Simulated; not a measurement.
# What PBE and CCSD(T) cost for C2H3BO

C2H3BO has 7 atoms, and is taken here as neutral and with spin multiplicity 1. A run at the CCSD(T)/def2-TZVPP level (166 basis functions) took 29 s, on 2 threads of an Arm Neoverse V2. Every run below took under a minute.

Neighbour distances include: C–O 1.27 to 1.61 Å, B–O 1.45 Å, B–C 1.46 Å, C–H 1.08 Å. Single points, computed with an electronic-structure code. Settings: def2-TZVPP (166 functions). Each one ran with 2 threads of an Arm Neoverse V2.

| Method | Energy (hartree) | Correlation energy (hartree) | HOMO–LUMO gap (eV) | Wall time | Notes |
| --- | --- | --- | --- | --- | --- |
| PBE-D4 | −177.71256 | – | – | 1.3 s |  |
| r²SCAN-D4 | −177.82153 | – | – | 2.9 s |  |
| B3LYP-D4 | −177.93799 | – | – | 1.6 s |  |
| PBE0-D4 | −177.70641 | – | 3.96 | 1.6 s |  |
| ωB97M-V | −177.84610 | – | – | 6.0 s |  |
| CCSD(T) | −177.54832 | −0.71876 | – | 29 s | 4 frozen orbitals |

With matching settings and hardware, r²SCAN-D4 took about 2.2 times as long as PBE-D4, ωB97M-V about 4.6 times and CCSD(T) about 22 times.

The CCSD(T) run was launched with `dft run in.yaml --threads 2 --pin off --events-out ev --progress --plain --max-ram 4352MiB`.

Each time is the wall time of a single run on a shared host, where other jobs can slow it. The program was a development build of December 2026, and later builds may differ in speed. Unless noted, its times include a search for a lower state from other starts. Results belong to these settings; their convergence is not shown here.
